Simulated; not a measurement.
# C5H7BO at 2 levels of theory: results, times and hardware

C5H7BO (SMILES BC1=CCC(O)=C1) has 14 atoms, and is taken here as neutral and with spin multiplicity 1. A run at the r²SCAN-D4/def2-SVP level (133 basis functions) needed 2.1 s, on 2 threads of an Intel Xeon 6975P-C (Granite Rapids). Every run below took under ten seconds.

Neighbour distances include: C–O 1.36 Å, C–C 1.34 to 1.50 Å, B–C 1.54 Å, O–H 0.96 Å. Single points, run with an electronic-structure code. Each run used 2 threads of an Intel Xeon 6975P-C (Granite Rapids).

| Method | Basis | Energy (hartree) | HOMO–LUMO gap (eV) | Wall time | Notes |
| --- | --- | --- | --- | --- | --- |
| r²SCAN-D4 | def2-SVP (133 functions) | −294.37010 | 2.57 | 2.1 s | no search from other starts |
| HF | STO-3G (42 functions) | −289.24952 | – | 0.28 s |  |

No ratio is drawn from the two times, since the runs differ in settings.

The r²SCAN-D4/def2-SVP run was launched with `dft run input.yaml --threads 2 --pin off --max-ram 5220MiB --events-out events.jsonl --progress --plain --runs-dir runs`.

Times are wall-clock times, each measured once on a shared host, where other jobs can slow it. The program was a development build of December 2026, and later builds may differ in speed. Unless noted, its times include a search for a lower state from other starts. The results hold for the settings shown, and need not be converged.
